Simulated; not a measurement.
Nb2CAs: results and run times by method

The system is a crystal of composition Nb2CAs. A run at the HSE06 level (8 atoms, 6×6×2 k mesh) took 2.4 min, on one NVIDIA H100 GPU and 2 threads of an AMD EPYC 7R13 (Zen 3). Every run below took under five minutes.

Cell: 8 atoms, space group P6_3/mmc, edges of 3.357, 3.357 and 11.932 Å, angles of 90°, 90° and 120°, 14.56 Å³ per atom. Single points with forces and stress, run with an electronic-structure code. Settings: a 6×6×2 k mesh; no spin polarisation.

Method  Basis        Gap (eV)  Pressure (GPa)  Largest force (eV/Å)  Wall time  Hardware                                            Notes
PBE     PAW, 420 eV  none      −1.6            0.252                 4.0 s      1 thread, Arm Neoverse V2
r²SCAN  PAW, 500 eV  none      −2.8            0.224                 15 s       1 thread, AMD EPYC 7B13 (Zen 3)
HSE06   PAW, 420 eV  none      −7.1            0.440                 2.4 min    1 × NVIDIA H100 + 2 threads, AMD EPYC 7R13 (Zen 3)  also bands on a path
PBE0    PAW, 420 eV  none      −7.2            0.358                 49 s       1 × NVIDIA H100 + 2 threads, AMD EPYC 7R13 (Zen 3)

No ratio to PBE is drawn for r²SCAN, HSE06 or PBE0, since the runs differ in hardware and settings.

The starting cell is the same as above. Relaxations of cell and atoms, computed with an electronic-structure code. Settings: a 12×12×4 k mesh; no spin polarisation.

Method  Basis        Relaxed volume (Å³/atom)  Gap (eV)  Wall time  Hardware
PBE     PAW, 420 eV  14.45                     none      73 s       1 thread, Arm Neoverse V2
r²SCAN  PAW, 500 eV  14.37                     none      3.4 min    1 thread, AMD EPYC 7B13 (Zen 3)

No cost ratio is given, since the runs differ in hardware and settings.

The r²SCAN (relaxation) run was launched with:
    dft run input.yaml --threads 1 --pin off --max-ram 2560MiB --backend cpu --events-out ev --progress --plain --runs-dir out

Each time is the wall time of a single run on a host shared with other jobs, which makes it rough. Other jobs may have used the GPU too. The times of the program are those of a development build of December 2026. The results hold for the settings shown, and need not be converged.
